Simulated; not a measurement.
# How long does PBE0 take for ZnHCl2F?

ZnHCl2F has 5 atoms, and is taken here as neutral and with spin multiplicity 1. A geometry optimisation at the PBE0-D4/def2-SVP level (86 basis functions) finished in 35 s, on 2 threads of an Arm Neoverse V2. Every run below took under a minute.

Neighbour distances at the start: Zn–Cl 2.09 Å, Zn–F 1.73 Å, Cl–H 1.33 Å. No bond of normal length joins ZnClF and HCl, which come within 2.11 Å. Geometry optimisation, computed with an electronic-structure code. Settings: def2-SVP (86 functions). PBE0-D4 took 35 s on 2 threads of an Arm Neoverse V2. Result: energy −2799.09072 hartree, dipole 1.87 D.

Neighbour distances at the start: Zn–Cl 2.13 Å, Zn–F 1.73 Å, Cl–H 1.32 Å. No bond of normal length joins ZnClF and HCl, which come within 2.12 Å. Geometry optimisation, run with an electronic-structure code. Settings: def2-SVP (86 functions). HF took 13 s on 1 thread of an Intel Xeon Platinum 8488C (Sapphire Rapids). Result: energy −2796.30920 hartree, dipole 1.73 D.

The PBE0-D4 run was launched with `dft run input.yaml --threads 2 --pin off --max-ram 3072MiB --backend cpu --events-out ev --progress --plain --runs-dir out`.

Times are wall-clock times, each measured once on a shared host, where other jobs can slow it. The times of the program are those of a development build of December 2026. Unless noted, its times include a search for a lower state from other starts. Results belong to these settings; their convergence is not shown here.
